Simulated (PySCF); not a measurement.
The cost of calculations on C17H19OP

C17H19OP (SMILES CC(C)=CCP(=O)(c1ccccc1)c1ccccc1) has 38 atoms, and is taken here as neutral and with spin multiplicity 1. An NMR calculation at the PBE0/pcSseg-2 level (957 basis functions) needed 2.3 min in PySCF, on 4 threads of an Arm Neoverse V1. Every run below took under five minutes.

Neighbour distances: P–O 1.50 Å, C–P 1.82 to 1.84 Å, C–C 1.35 to 1.50 Å, C–H 1.09 to 1.10 Å. NMR calculations, computed with PySCF 2.14.0 (with in-house routines). Settings: pcSseg-2 (957 functions); density fitting. Each one ran with 4 threads of an Arm Neoverse V1.

Method  Mean C shielding (ppm)  Mean H shielding (ppm)  HOMO–LUMO gap (eV)  Wall time
KT3     70.4                    26.49                   3.74                71 s
PBE0    63.4                    26.23                   5.61                2.3 min

No cost ratio is given, since the runs differ in settings.

Each time is the wall time of a single run on a host shared with other jobs, which makes it rough. The results hold for the settings shown, and need not be converged.
